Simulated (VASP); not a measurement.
How long does r²SCAN take for CuHgCdO2?

The system is a supercell of composition CuHgCdO2. A run at the r²SCAN+U level (5 atoms, 6×6×3 shifted k mesh) took 10 min in VASP, with 1 MPI rank on an Intel Xeon.

Cell: 5 atoms, edges of 3.576, 3.556 and 6.128 Å, angles of 88.5°, 89° and 60.9°, 13.61 Å³ per atom. Single points with forces, stress and populations, run with VASP 6.6.1. Settings: a 6×6×3 shifted k mesh; spin-polarised.

Method    Basis                        Gap (eV)  Pressure (GPa)  Largest force (eV/Å)  Wall time  Hardware                                                 Notes
LDA+U     PAW (Cd, Cu, Hg, O), 520 eV  none      26.0            8.005                 3.0 min    1 MPI rank, Intel Xeon Platinum 8488C (Sapphire Rapids)  U = 6.15 eV on Cu
PBE       PAW (Cd, Cu, Hg, O), 520 eV  none      43.1            9.728                 4.5 min    1 MPI rank, Intel Xeon Platinum 8259CL (Cascade Lake)
r²SCAN+U  PAW (Cd, Cu, Hg, O), 580 eV  none      33.9            8.868                 10 min     1 MPI rank, Intel Xeon                                   U = 6.15 eV on Cu

No ratio to PBE is drawn for r²SCAN+U, since the runs differ in hardware and settings. The forces show that the atoms are well away from equilibrium. The time of r²SCAN+U includes a first step with PBE, which took 2.9 min. A busy host probably lengthened the run of LDA+U.

Each step of the r²SCAN+U run was launched with:
    mpirun -np 1 vasp_std > vasp.out

Times are wall-clock times, each measured once on a shared host, where other jobs can slow it. The results hold for the settings shown, and need not be converged.
